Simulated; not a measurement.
# How long does r²SCAN take for SnSiH2F2?

SnSiH2F2 (SMILES [F][Sn]([F])=[SiH2]) has 6 atoms, and is taken here as neutral and with spin multiplicity 1. A run at the r²SCAN-D4/def2-SVP level (82 basis functions) finished in 0.95 s, on 2 threads of an Intel Xeon Platinum 8375C (Ice Lake). Every run below took under ten seconds.

Neighbour distances: Sn–Si 2.77 Å, Sn–F 2.11 Å, Si–H 1.52 Å. Single points, run with an electronic-structure code. Hardware for each run: 2 threads of an Intel Xeon Platinum 8375C (Ice Lake).
- r²SCAN-D4 (def2-SVP, 82 functions; no search from other starts; core potential): 0.95 s; energy −704.35552 hartree, HOMO–LUMO gap 0.87 eV
- HF (STO-3G, 48 functions): 0.52 s; energy −6445.94557 hartree

No ratio is drawn from the two times, since the runs differ in settings.

The r²SCAN-D4/def2-SVP run was launched with `dft run input.yaml --threads 2 --pin off --max-ram 4350MiB --events-out events.jsonl --progress --plain --runs-dir runs`.

Each time is the wall time of a single run on a shared host, where other jobs can slow it. The times of the program are those of a development build of December 2026. Unless noted, its times include a search for a lower state from other starts. The results hold for the settings shown, and need not be converged.
